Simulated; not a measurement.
# The cost of calculations on CH2AlCuN

CH2AlCuN (SMILES [AlH2][N+]#[C][Cu]) has 6 atoms, and is taken here with a charge of +1 and with spin multiplicity 3, which need not be its ground state. A run at the PBE0/def2-TZVPD level (183 basis functions) finished in 14 s, on 2 threads of an Intel Xeon 6975P-C (Granite Rapids).

Neighbour distances: Cu–C 1.87 Å, Al–N 1.90 Å, C–N 1.16 Å, Al–H 1.56 Å. Single point, run with an electronic-structure code. Settings: def2-TZVPD (183 functions); unrestricted. PBE0 took 14 s on 2 threads of an Intel Xeon 6975P-C (Granite Rapids). Result: energy −1976.22201 hartree.

Another geometry was used too. Neighbour distances: Cu–C 1.92 Å, Al–N 1.90 Å, C–N 1.16 Å, Al–H 1.52 Å. Single point, run with an electronic-structure code. Settings: def2-SVP (87 functions); unrestricted; no search from other starts. r²SCAN-D4 took 2.8 s on 2 threads of an Intel Xeon 6975P-C (Granite Rapids). Result: energy −1976.16292 hartree.

The PBE0/def2-TZVPD run was launched with `dft run input.yaml --threads 2 --pin off --max-ram 4350MiB --events-out events.jsonl --progress --plain --runs-dir runs`.

Times are wall-clock times, each measured once on a host shared with other jobs, which makes it rough. The times of the program are those of a development build of December 2026. Unless noted, its times include a search for a lower state from other starts. Results belong to these settings; their convergence is not shown here.
